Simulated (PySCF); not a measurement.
# Timings for C7H9N2: BP86, PBE0 and more

C7H9N2 (SMILES C#Cc1cn(C)[n+](C)c1) has 18 atoms, and is taken here with a charge of +1 and with spin multiplicity 1. An NMR calculation at the PBE0/pcSseg-1 level (198 basis functions) took 37 s in PySCF, on 1 thread of an Arm Neoverse V1.

Neighbour distances: N–N 1.34 Å, C–N 1.34 to 1.43 Å, C–C 1.20 to 1.41 Å, C–H 1.05 to 1.09 Å. NMR calculations with field gradients, computed with PySCF 2.14.0 (with in-house routines). Settings: density fitting. Hardware for each run: 1 thread of an Arm Neoverse V1.

| Method | Basis | Mean C shielding (ppm) | Mean H shielding (ppm) | HOMO–LUMO gap (eV) | Wall time | Notes |
| --- | --- | --- | --- | --- | --- | --- |
| BP86 | 3-21G (99 functions) | 126.1 | 27.97 | 4.24 | 14 s | continuum solvent, chloroform; also a triplet excitation |
| CAM-B3LYP | pcSseg-1 (198 functions) | 89.9 | 26.64 | 8.58 | 54 s | continuum solvent, water |
| PBE0 | pcSseg-1 (198 functions) | 92.8 | 26.71 | 5.62 | 37 s | also fields on a grid |

No ratio to BP86/3-21G is drawn for CAM-B3LYP/pcSseg-1 or PBE0/pcSseg-1, since the runs differ in settings.

Times are wall-clock times, each measured once on a host shared with other jobs, which makes it rough. Results belong to these settings; their convergence is not shown here.
